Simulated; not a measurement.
# LiBSiH4S: results and run times by method

LiBSiH4S has 8 atoms, and is taken here as neutral and with spin multiplicity 1. A run at the CCSD(T)/def2-TZVPP level (190 basis functions) needed 49 s, on 2 threads of an Arm Neoverse V1. Every run below took under a minute.

Neighbour distances include: B–S 1.87 Å, Li–S 2.37 Å, B–Si 1.88 Å, Li–Si 2.56 Å. Single points, run with an electronic-structure code. Settings: def2-TZVPP (190 functions). Each run used 2 threads of an Arm Neoverse V1.

| Method | Energy (hartree) | Correlation energy (hartree) | HOMO–LUMO gap (eV) | Wall time | Notes |
| --- | --- | --- | --- | --- | --- |
| PBE-D4 | −722.11907 | – | – | 2.8 s |  |
| r²SCAN-D4 | −722.42805 | – | – | 6.5 s |  |
| B3LYP-D4 | −722.56568 | – | – | 3.6 s |  |
| PBE0-D4 | −722.19039 | – | 3.81 | 3.9 s |  |
| ωB97M-V | −722.42490 | – | – | 13 s |  |
| CCSD(T) | −721.49130 | −0.53651 | – | 49 s | 11 frozen orbitals |

At the same numerical settings on the same kind of machine, r²SCAN-D4 took about 2.3 times as long as PBE-D4, ωB97M-V about 4.6 times and CCSD(T) about 17 times.

The CCSD(T) run was launched with `dft run in.yaml --threads 2 --pin off --events-out ev --progress --plain --max-ram 4352MiB`.

Times are wall-clock times, each measured once on a shared host, where other jobs can slow it. The times of the program are those of a development build of December 2026. Unless noted, its times include a search for a lower state from other starts. The results hold for the settings shown, and need not be converged.
